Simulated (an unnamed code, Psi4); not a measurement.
# Timings for AgI: PBE, CCSD(T) and more

AgI (SMILES [Ag][I]) has 2 atoms, and is taken here as neutral and with spin multiplicity 1. A run at the CCSD(T)/def2-QZVPP level (170 basis functions) needed 11 s in the unnamed code, on 4 threads of an Intel Xeon Platinum 8259CL (Cascade Lake).

Neighbour distances: Ag–I 2.57 Å. Single points, computed with the unnamed code. Settings: core potential. Each run used 4 threads of an Intel Xeon Platinum 8259CL (Cascade Lake).

| Method | Basis | Energy (hartree) | Correlation energy (hartree) | HOMO–LUMO gap (eV) | Dipole (D) | Wall time | Notes |
| --- | --- | --- | --- | --- | --- | --- | --- |
| BLYP-D4 | def2-TZVPP (106 functions) | −444.66339 | – | 1.78 | – | 0.65 s |  |
| revPBE-D4 | def2-TZVPP (106 functions) | −444.84891 | – | 1.95 | – | 0.65 s |  |
| B97M-V | def2-TZVPP (106 functions) | −444.71837 | – | 2.21 | – | 1.9 s |  |
| r²SCAN-D4 | def2-TZVPP (106 functions) | −444.90997 | – | 2.35 | 4.67 | 1.6 s | also forces |
| HSE06-D4 | def2-TZVPP (106 functions) | −444.75406 | – | 2.97 | – | 1.1 s |  |
| LC-ωPBE | def2-TZVPP (106 functions) | −444.80121 | – | 8.11 | – | 0.95 s |  |
| PBE0-D4 | def2-TZVPP (106 functions) | −444.75630 | – | 3.71 | – | 0.80 s |  |
| PBE-QIDH | def2-TZVPP (106 functions) | −444.54722 | – | – | – | 1.9 s | 4 frozen orbitals |
| RPA@PBE | def2-TZVPP (106 functions) | −444.28939 | −1.48424 | – | – | 1.9 s | 4 frozen orbitals |
| CCSD(T) | def2-TZVPP (106 functions) | −443.96266 | −1.12297 | – | – | 3.6 s | 4 frozen orbitals |
| CCSD(T) | def2-QZVPP (170 functions) | −444.20911 | −1.36635 | – | – | 11 s | 4 frozen orbitals |

At the same numerical settings on the same kind of machine, PBE-QIDH/def2-TZVPP took about as long as B97M-V/def2-TZVPP, RPA@PBE/def2-TZVPP about as long and CCSD(T)/def2-TZVPP about 1.8 times as long. No ratio to B97M-V/def2-TZVPP is drawn for the other higher levels, because of different settings, a very short run or possibly different loads on the hosts.

Another geometry was used too. Neighbour distances: Ag–I 2.54 Å. Single points, run with the unnamed code.

| Method | Basis | Energy (hartree) | Correlation energy (hartree) | HOMO–LUMO gap (eV) | Wall time | Hardware | Notes |
| --- | --- | --- | --- | --- | --- | --- | --- |
| PBE | def2-TZVPPD (115 functions) | −444.74611 | – | 1.96 | 6.9 s | 1 thread, Arm Neoverse V2 | core potential |
| HF | def2-TZVPPD (115 functions) | −442.83919 | – | 8.44 | 3.9 s | 1 thread, Arm Neoverse V2 | core potential |
| MP2 | def2-TZVPPD (115 functions) | −443.99760 | −1.15841 | – | 4.5 s | 1 thread, Arm Neoverse V2 | 4 frozen orbitals; core potential |
| SC-NEVPT2(4,4) | def2-SVPD (69 functions) | −443.25763 | – | – | 4.2 s | 1 thread, Intel Xeon 6975P-C (Granite Rapids) | no search from other starts; core potential |
| CCSDT | STO-6G (54 functions) | −12059.27846 | −0.07835 | – | 44 s | 1 thread, Intel Xeon 6975P-C (Granite Rapids) | 32 frozen orbitals |

At the same numerical settings on the same kind of machine, MP2/def2-TZVPPD took about 0.65 times as long as PBE/def2-TZVPPD. A ratio under one can come from fewer iterations or a quieter host. No ratio to PBE/def2-TZVPPD is drawn for SC-NEVPT2(4,4)/def2-SVPD or CCSDT/STO-6G, since the runs differ in hardware and settings.

The geometry is the same as just above. Single points, computed with Psi4 1.11. Settings: def2-TZVPPD (115 functions); core potential.

| Method | Energy (hartree) | Correlation energy (hartree) | HOMO–LUMO gap (eV) | Dipole (D) | Hardware | Notes |
| --- | --- | --- | --- | --- | --- | --- |
| PBE | −444.74611 | – | 1.96 | 4.18 | 1 thread, AMD EPYC 9R45 (Zen 5) | also forces |
| TPSS | −444.57831 | – | 2.17 | 4.51 | 1 thread, AMD EPYC 9R45 (Zen 5) | also forces |
| HF | −442.83919 | – | 8.44 | 6.72 | 1 thread, Intel Xeon Platinum 8259CL (Cascade Lake) | also forces |
| B3LYP | −444.89594 | – | 3.23 | 4.62 | 1 thread, Intel Xeon Platinum 8259CL (Cascade Lake) |  |
| B2PLYP | −444.49507 | – | – | – | 1 thread, Intel Xeon Platinum 8259CL (Cascade Lake) | 4 frozen orbitals; density fitting for correlation |
| MP2 | −443.99760 | −1.15841 | – | – | 1 thread, Intel Xeon Platinum 8259CL (Cascade Lake) | 4 frozen orbitals |
| MP3 | −443.91810 | −1.07891 | – | – | 1 thread, Intel Xeon 6975P-C (Granite Rapids) | 4 frozen orbitals |
| CCSD | −443.93573 | −1.09654 | – | – | 1 thread, Intel Xeon Platinum 8488C (Sapphire Rapids) | 4 frozen orbitals |

MP2 gives 106 % of the correlation energy of CCSD.

Neighbour distances at the start: Ag–I 2.56 Å. Geometry optimisations, computed with the unnamed code. Settings: def2-TZVPP (106 functions); core potential. Each run used 2 threads of an Intel Xeon at 2.5 GHz (Skylake/Cascade Lake).

| Method | Energy (hartree) | Dipole (D) | Wall time | Notes |
| --- | --- | --- | --- | --- |
| r²SCAN-D4 | −444.91001 | 4.62 | 42 s |  |
| B3LYP-D4 | −444.89886 | 4.65 | 56 s |  |
| B2PLYP | −444.49412 | – | 2.3 min | 4 frozen orbitals |

No ratio to r²SCAN-D4 is drawn for B3LYP-D4 or B2PLYP, because of possibly different numbers of steps.

The CCSD(T)/def2-QZVPP run was launched with `dft run in.yaml --threads 4 --pin off --events-out ev --progress --plain --max-ram 10444MiB`.

Each time is the wall time of a single run on a shared host, where other jobs can slow it. The unnamed code was a development build of December 2026, and later builds may differ in speed. Unless noted, its times include a search for a lower state from other starts. Results belong to these settings; their convergence is not shown here.
